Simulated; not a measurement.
# What HF and r²SCAN cost for Si2NO

Si2NO has 4 atoms, and is taken here with a charge of −1 and with spin multiplicity 3, which need not be its ground state. A run at the r²SCAN-D4/def2-SVPD level (91 basis functions) finished in 6.3 s, on 1 thread of an Intel Xeon at 2.5 GHz (Skylake/Cascade Lake). Every run below took under ten seconds.

Neighbour distances: Si–O 1.54 Å, Si–N 1.57 Å. No bond of normal length joins SiNO and Si, which come within 2.29 Å. Single points, run with an electronic-structure code. Settings: unrestricted. Hardware for each run: 1 thread of an Intel Xeon at 2.5 GHz (Skylake/Cascade Lake).
- r²SCAN-D4 (def2-SVPD, 91 functions; no search from other starts): 6.3 s; energy −708.49484 hartree
- HF (STO-3G, 28 functions): 2.5 s; energy −698.34198 hartree

No cost ratio is given, since the runs differ in settings. ⟨S²⟩ of the unrestricted determinant reaches 2.69, against 2.00 for a pure spin state.

The r²SCAN-D4/def2-SVPD run was launched with `dft run input.yaml --threads 1 --pin off --max-ram 2610MiB --events-out events.jsonl --progress --plain --runs-dir runs`.

Times are wall-clock times, each measured once on a shared host, where other jobs can slow it. The times of the program are those of a development build of December 2026. Unless noted, its times include a search for a lower state from other starts. Results belong to these settings; their convergence is not shown here.
